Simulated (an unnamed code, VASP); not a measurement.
# Timings for CaH6S4O16: PBE and r²SCAN

The system is a periodic cell of composition CaH6S4O16. A run at the r²SCAN level (27 atoms, 4×3×3 k mesh) finished in 1.7 min in the unnamed code, on 1 thread of an Intel Xeon Platinum 8375C (Ice Lake).

Cell: 27 atoms, space group P-1, edges of 5.493, 7.883 and 8.762 Å, angles of 88.3°, 76.6° and 80.2°, 13.47 Å³ per atom. Single points with forces, stress, populations and field gradients, computed with the unnamed code. Settings: a 4×3×3 k mesh; no spin polarisation. Each one ran with 1 thread of an Intel Xeon Platinum 8375C (Ice Lake).

| Method | Basis | Gap (eV) | Pressure (GPa) | Largest force (eV/Å) | Wall time |
| --- | --- | --- | --- | --- | --- |
| PBE | PAW, 420 eV | 5.93 | 0.9 | 0.324 | 50 s |
| r²SCAN | PAW, 500 eV | 6.58 | −3.1 | 0.580 | 1.7 min |

No cost ratio is given, since the runs differ in settings.

The cell is the same as above. Single point with forces, stress and field gradients, run with VASP 6.6.1. Settings: plane waves to 520 eV with PAW (Ca_sv, H, O, S); a 4×3×3 k mesh; no spin polarisation. r²SCAN result: gap 6.55 eV, pressure −3.8 GPa, largest force 0.832 eV/Å.

The forces show that the atoms are well away from equilibrium.

The r²SCAN (unnamed code) run was launched with `dft run input.yaml --threads 1 --pin off --max-ram 2560MiB --backend cpu --events-out ev --progress --plain --runs-dir out`.

Each time is the wall time of a single run on a host shared with other jobs, which makes it rough. The times of the unnamed code are those of a development build of December 2026. Gaps are read on the k mesh, which can miss the band edges. Results belong to these settings; their convergence is not shown here.
